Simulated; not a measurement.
# C2H5NSi at 6 levels of theory: results, times and hardware

C2H5NSi (SMILES C[SiH]=C=N) has 9 atoms, and is taken here as neutral and with spin multiplicity 1. A run at the CCSD(T)/def2-TZVPP level (205 basis functions) took 72 s, on 2 threads of an Arm Neoverse V2. Every run below took under five minutes.

Neighbour distances include: Si–C 1.79 to 1.89 Å, C–N 1.20 Å, Si–H 1.49 Å, N–H 1.02 Å. Single points, run with an electronic-structure code. Settings: def2-TZVPP (205 functions). Hardware for each run: 2 threads of an Arm Neoverse V2.

| Method | Energy (hartree) | Correlation energy (hartree) | HOMO–LUMO gap (eV) | Wall time | Notes |
| --- | --- | --- | --- | --- | --- |
| PBE-D4 | −423.14402 | – | – | 1.9 s |  |
| r²SCAN-D4 | −423.35098 | – | – | 4.5 s |  |
| B3LYP-D4 | −423.49121 | – | – | 2.5 s |  |
| PBE0-D4 | −423.17171 | – | 4.13 | 2.5 s |  |
| ωB97M-V | −423.36771 | – | – | 9.5 s |  |
| CCSD(T) | −422.72238 | −0.72134 | – | 72 s | 8 frozen orbitals |

On like hardware and at like settings, r²SCAN-D4 took about 2.3 times as long as PBE-D4, ωB97M-V about 4.9 times and CCSD(T) about 37 times.

The CCSD(T) run was launched with `dft run in.yaml --threads 2 --pin off --events-out ev --progress --plain --max-ram 4352MiB`.

Times are wall-clock times, each measured once on a shared host, where other jobs can slow it. The program was a development build of December 2026, and later builds may differ in speed. Unless noted, its times include a search for a lower state from other starts. Results belong to these settings; their convergence is not shown here.
